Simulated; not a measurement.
# Timings for C3H6F: r²SCAN and PBE0

C3H6F (SMILES C[C+](C)F) has 10 atoms, and is taken here with a charge of +1 and with spin multiplicity 3, which need not be its ground state. A run at the PBE0/def2-TZVPD level (205 basis functions) needed 11 s, on 2 threads of an Arm Neoverse V2. Every run below took under a minute.

Neighbour distances: C–F 1.27 Å, C–C 1.45 Å, C–H 1.10 to 1.12 Å. Single point, computed with an electronic-structure code. Settings: def2-TZVPD (205 functions); unrestricted. PBE0 took 11 s on 2 threads of an Arm Neoverse V2. Result: energy −217.10878 hartree.

Another geometry was used too. Neighbour distances: C–F 1.29 Å, C–C 1.43 Å, C–H 1.09 to 1.10 Å. Single point, run with an electronic-structure code. Settings: def2-SVP (86 functions); unrestricted; no search from other starts. r²SCAN-D4 took 2.0 s on 2 threads of an Arm Neoverse V2. Result: energy −216.98567 hartree.

The PBE0/def2-TZVPD run was launched with `dft run input.yaml --threads 2 --pin off --max-ram 4350MiB --events-out events.jsonl --progress --plain --runs-dir runs`.

Each time is the wall time of a single run on a shared host, where other jobs can slow it. The times of the program are those of a development build of December 2026. Unless noted, its times include a search for a lower state from other starts. Results belong to these settings; their convergence is not shown here.
